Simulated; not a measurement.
# CH6GaNOSi at 11 levels of theory: results, times and hardware

CH6GaNOSi (SMILES C=N[SiH](O)[GaH2]) has 11 atoms, and is taken here as neutral and with spin multiplicity 1. A run at the CCSD(T)/def2-TZVPP level (267 basis functions) needed 12 s, on one NVIDIA H100 GPU and 2 threads of an AMD EPYC 7R13 (Zen 3). Every run below took under a minute.

Neighbour distances include: Ga–Si 2.43 Å, Si–O 1.65 Å, Si–N 1.75 Å, C–N 1.26 Å. Single points, computed with an electronic-structure code.

| Method | Basis | Energy (hartree) | Correlation energy (hartree) | HOMO–LUMO gap (eV) | Dipole (D) | Wall time | Hardware | Notes |
| --- | --- | --- | --- | --- | --- | --- | --- | --- |
| LDA | def2-TZVPP (267 functions) | −2380.57660 | – | 2.47 | – | 2.7 s | 2 threads, AMD EPYC 7R13 (Zen 3) |  |
| revPBE-D4 | def2-TZVPP (267 functions) | −2385.91081 | – | 2.69 | – | 3.9 s | 2 threads, AMD EPYC 7R13 (Zen 3) |  |
| B97M-V | def2-TZVPP (267 functions) | −2385.67031 | – | 3.02 | – | 16 s | 2 threads, AMD EPYC 7R13 (Zen 3) |  |
| r²SCAN-D4 | def2-TZVPP (267 functions) | −2386.01299 | – | 3.09 | 1.35 | 8.5 s | 2 threads, AMD EPYC 7R13 (Zen 3) | also forces |
| HSE06-D4 | def2-TZVPP (267 functions) | −2385.56095 | – | 3.87 | – | 8.0 s | 2 threads, AMD EPYC 7R13 (Zen 3) |  |
| PBE0-D4 | def2-TZVPP (267 functions) | −2385.57722 | – | 4.64 | – | 6.5 s | 2 threads, AMD EPYC 7R13 (Zen 3) |  |
| r²SCANh-D4 | def2-TZVPP (267 functions) | −2385.99047 | – | 3.83 | – | 11 s | 2 threads, AMD EPYC 7R13 (Zen 3) |  |
| PBE-QIDH | def2-TZVPP (267 functions) | −2385.12234 | – | – | – | 13 s | 2 threads, AMD EPYC 7R13 (Zen 3) | 17 frozen orbitals |
| MP2 | def2-QZVPP (510 functions) | −2384.27275 | −1.24715 | – | – | 8.0 s | 1 × NVIDIA H100 + 2 threads, AMD EPYC 7R13 (Zen 3) | 17 frozen orbitals |
| RPA@PBE | def2-TZVPP (267 functions) | −2384.42056 | −1.53370 | – | – | 11 s | 2 threads, AMD EPYC 7R13 (Zen 3) | 17 frozen orbitals |
| CCSD(T) | def2-TZVPP (267 functions) | −2383.98638 | −1.01867 | – | – | 12 s | 1 × NVIDIA H100 + 2 threads, AMD EPYC 7R13 (Zen 3) | 17 frozen orbitals |

At the same numerical settings on the same kind of machine, PBE0-D4/def2-TZVPP took about 2.4 times as long as LDA/def2-TZVPP, PBE-QIDH/def2-TZVPP about 4.7 times and RPA@PBE/def2-TZVPP about 4.1 times. No ratio to LDA/def2-TZVPP is drawn for r²SCAN-D4/def2-TZVPP, MP2/def2-QZVPP or CCSD(T)/def2-TZVPP, since the runs differ in hardware or settings.

The CCSD(T)/def2-TZVPP run was launched with `dft run in.yaml --threads 2 --pin off --events-out ev --progress --plain --max-ram 32768MiB --backend cuda --devices 0, --max-vram 18GiB`.

Times are wall-clock times, each measured once on a host shared with other jobs, which makes it rough. Other jobs may have used the GPU too. The program was a development build of December 2026, and later builds may differ in speed. Unless noted, its times include a search for a lower state from other starts. Results belong to these settings; their convergence is not shown here.
